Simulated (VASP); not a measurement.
# The cost of calculations on KSr3

The system is a crystal of composition KSr3. A relaxation of cell and atoms at the r²SCAN level (4 atoms, 4×4×4 k mesh) finished in 8.1 min in VASP, with 1 MPI rank on an Intel Xeon Platinum 8488C (Sapphire Rapids). Every run below took under ten minutes.

Starting cell: 4 atoms, space group Pm-3m, edges of 6.152 Å, angles of 90°, 58.22 Å³ per atom. Relaxations of cell and atoms, computed with VASP 6.6.1. Settings: no spin polarisation.

| Method | Basis | k mesh | Relaxed volume (Å³/atom) | Gap (eV) | Wall time | Hardware |
| --- | --- | --- | --- | --- | --- | --- |
| PBEsol | PAW (K_sv, Sr_sv), 500 eV | 8×8×8 | 55.29 | none | 7.0 min | 1 MPI rank, Intel Xeon (Emerald Rapids) |
| r²SCAN | PAW (K_sv, Sr_sv), 550 eV | 4×4×4 | 60.54 | none | 8.1 min | 1 MPI rank, Intel Xeon Platinum 8488C (Sapphire Rapids) |

No cost ratio is given, since the runs differ in hardware and settings. The time of r²SCAN includes a first relaxation with PBE, which took 88 s. A busy host probably lengthened the run of r²SCAN.

Each step of the r²SCAN run was launched with `mpirun -np 1 vasp_std > vasp.out`.

Times are wall-clock times, each measured once on a host shared with other jobs, which makes it rough. The results hold for the settings shown, and need not be converged.
